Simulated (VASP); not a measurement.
# Timings for CuI2: PBE and r²SCAN

The system is a crystal of composition CuI2. A run at the r²SCAN+U level (3 atoms, 5×5×5 k mesh) took 15 min in VASP, with 1 MPI rank on an Intel Xeon.

Cell: 3 atoms, space group R-3m, edges of 6.966 Å, angles of 36°, 34.82 Å³ per atom. Single points with forces, stress and populations, computed with VASP 6.6.1. Settings: a 5×5×5 k mesh. Hardware for each run: 1 MPI rank on an Intel Xeon.

| Method | Basis | Gap (eV) | Pressure (GPa) | Largest force (eV/Å) | Net moment (μB) | Wall time | Notes |
| --- | --- | --- | --- | --- | --- | --- | --- |
| PBE+SOC | PAW (Cu, I), 600 eV | – | −3.4 | 0.446 | – | 11 min | noncollinear spin |
| r²SCAN+U | PAW (Cu, I), 660 eV | none | −4.2 | 0.509 | 1.00 | 15 min | U = 3 eV on Cu; spin-polarised |

No cost ratio is given, since the runs differ in settings. The time of r²SCAN+U includes a first step with PBE, which took 4.3 min.

Each step of the r²SCAN+U run was launched with `mpirun -np 1 vasp_std > vasp.out`.

Each time is the wall time of a single run on a host shared with other jobs, which makes it rough. The results hold for the settings shown, and need not be converged.
